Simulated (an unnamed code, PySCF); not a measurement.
# C2H9B2P at 4 levels of theory: results, times and hardware

C2H9B2P (SMILES BPBCC) has 14 atoms, and is taken here as neutral and with spin multiplicity 1. A run at the CCSD(T)/def2-SVP level (119 basis functions) finished in 5.1 s in the unnamed code, on 2 threads of an Intel Xeon 6975P-C (Granite Rapids).

Neighbour distances include: B–P 1.83 to 1.86 Å, C–C 1.54 Å, B–C 1.57 Å, P–H 1.41 Å. Single points, computed with the unnamed code. Each one ran with 2 threads of an Intel Xeon 6975P-C (Granite Rapids).

| Method | Basis | Energy (hartree) | Correlation energy (hartree) | Wall time | Notes |
| --- | --- | --- | --- | --- | --- |
| MP2 | def2-TZVPP (292 functions) | −471.83759 | −0.71372 | 5.4 s | 9 frozen orbitals |
| CCSD(T) | def2-SVP (119 functions) | −471.54324 | −0.67444 | 5.1 s | 9 frozen orbitals |

No cost ratio is given, since the runs differ in settings.

Another geometry was used too. Neighbour distances include: B–P 1.80 to 1.82 Å, C–C 1.53 Å, B–C 1.58 Å, P–H 1.38 Å. TDDFT calculation with polarisability, computed with PySCF 2.14.0 (with in-house routines). Settings: def2-SVPD (176 functions); density fitting; PBE0 (6 singlets and 2 triplets). Result: lowest singlet excitation 4.83 eV, HOMO–LUMO gap 5.54 eV.

Another geometry was used too. Neighbour distances include: B–P 1.80 to 1.81 Å, C–C 1.54 Å, B–C 1.59 Å, P–H 1.38 Å. Single point, run with the unnamed code. Settings: def2-SVP (119 functions); no search from other starts. r²SCAN-D4 took 1.1 s on 2 threads of an Intel Xeon 6975P-C (Granite Rapids). Result: energy −472.34027 hartree.

The CCSD(T)/def2-SVP run was launched with `dft run input.yaml --threads 2 --pin off --max-ram 4350MiB --events-out events.jsonl --progress --plain --runs-dir runs`.

Each time is the wall time of a single run on a host shared with other jobs, which makes it rough. The times of the unnamed code are those of a development build of December 2026. Unless noted, its times include a search for a lower state from other starts. Results belong to these settings; their convergence is not shown here.
